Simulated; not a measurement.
# How long does r²SCAN take for GaGeSiH4Cl?

GaGeSiH4Cl has 8 atoms, and is taken here as neutral and with spin multiplicity 1. A run at the r²SCAN-D4/def2-SVP level (120 basis functions) took 2.2 s, on 2 threads of an Intel Xeon Platinum 8259CL (Cascade Lake).

Neighbour distances include: Ga–Ge 2.47 Å, Ga–Cl 2.11 Å, Ga–Si 2.48 Å, Ge–H 1.60 to 1.63 Å. Single points, run with an electronic-structure code. Each run used 2 threads of an Intel Xeon Platinum 8259CL (Cascade Lake).

| Method | Basis | Energy (hartree) | HOMO–LUMO gap (eV) | Wall time | Notes |
| --- | --- | --- | --- | --- | --- |
| r²SCAN-D4 | def2-SVP (120 functions) | −4753.11499 | 1.24 | 2.2 s | no search from other starts |
| HF | STO-3G (58 functions) | −4695.04457 | – | 1.4 s |  |

No cost ratio is given, since the runs differ in settings.

The r²SCAN-D4/def2-SVP run was launched with `dft run input.yaml --threads 2 --pin off --max-ram 4350MiB --events-out events.jsonl --progress --plain --runs-dir runs`.

Each time is the wall time of a single run on a host shared with other jobs, which makes it rough. The program was a development build of December 2026, and later builds may differ in speed. Unless noted, its times include a search for a lower state from other starts. Results belong to these settings; their convergence is not shown here.
